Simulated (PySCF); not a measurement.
# Timings for C8H9B: ωB97X-D and PBE0

C8H9B (SMILES C=CC1=CC=CBC=C1) has 18 atoms, and is taken here as neutral and with spin multiplicity 1. An NMR calculation at the PBE0/pcSseg-1 level (198 basis functions) needed 1.9 min in PySCF, on 1 thread of an Intel Xeon at 2.5 GHz. Every run below took under five minutes.

Neighbour distances: C–C 1.34 to 1.47 Å, B–C 1.52 to 1.53 Å, C–H 1.09 to 1.10 Å, B–H 1.21 Å. NMR calculations, run with PySCF 2.14.0 (with in-house routines). Settings: pcSseg-1 (198 functions); density fitting. Each run used 1 thread of an Intel Xeon at 2.5 GHz.

| Method | Mean C shielding (ppm) | Mean H shielding (ppm) | HOMO–LUMO gap (eV) | Wall time | Notes |
| --- | --- | --- | --- | --- | --- |
| PBE0 | 35.1 | 23.93 | 4.52 | 1.9 min | also field gradients, a triplet excitation and fields on a grid |
| ωB97X-D | 34.8 | 24.08 | 7.78 | 1.8 min |  |

No ratio is drawn from the two times, since the runs differ in settings.

Each time is the wall time of a single run on a shared host, where other jobs can slow it. Results belong to these settings; their convergence is not shown here.
